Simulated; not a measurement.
# The cost of calculations on CH4BFGe

CH4BFGe (SMILES C[B](F)[GeH]) has 8 atoms, and is taken here as neutral and with spin multiplicity 1. A run at the CCSD(T)/def2-TZVP level (165 basis functions) needed 59 s, on 2 threads of an Arm Neoverse V2.

Neighbour distances include: B–Ge 2.11 Å, B–F 1.34 Å, B–C 1.57 Å, Ge–H 1.60 Å. Single points, computed with an electronic-structure code. Each one ran with 2 threads of an Arm Neoverse V2.

| Method | Basis | Energy (hartree) | Correlation energy (hartree) | HOMO–LUMO gap (eV) | Dipole (D) | Wall time | Notes |
| --- | --- | --- | --- | --- | --- | --- | --- |
| PBE0 | def2-TZVPD (204 functions) | −2241.83976 | – | 3.41 | 1.11 | 6.3 s | also forces |
| CCSD(T) | def2-TZVP (165 functions) | −2240.56495 | −0.79807 | – | – | 59 s | 12 frozen orbitals |

No ratio is drawn from the two times, since the runs differ in settings.

Another geometry was used too. Neighbour distances include: B–Ge 2.13 Å, B–F 1.33 Å, B–C 1.58 Å, Ge–H 1.61 Å. Single point, run with an electronic-structure code. Settings: def2-SVP (94 functions); no search from other starts. r²SCAN-D4 took 1.4 s on 2 threads of an Arm Neoverse V2. Result: energy −2241.73333 hartree.

The CCSD(T)/def2-TZVP run was launched with `dft run input.yaml --threads 2 --pin off --max-ram 4350MiB --events-out events.jsonl --progress --plain --runs-dir runs`.

Times are wall-clock times, each measured once on a host shared with other jobs, which makes it rough. The program was a development build of December 2026, and later builds may differ in speed. Unless noted, its times include a search for a lower state from other starts. Results belong to these settings; their convergence is not shown here.
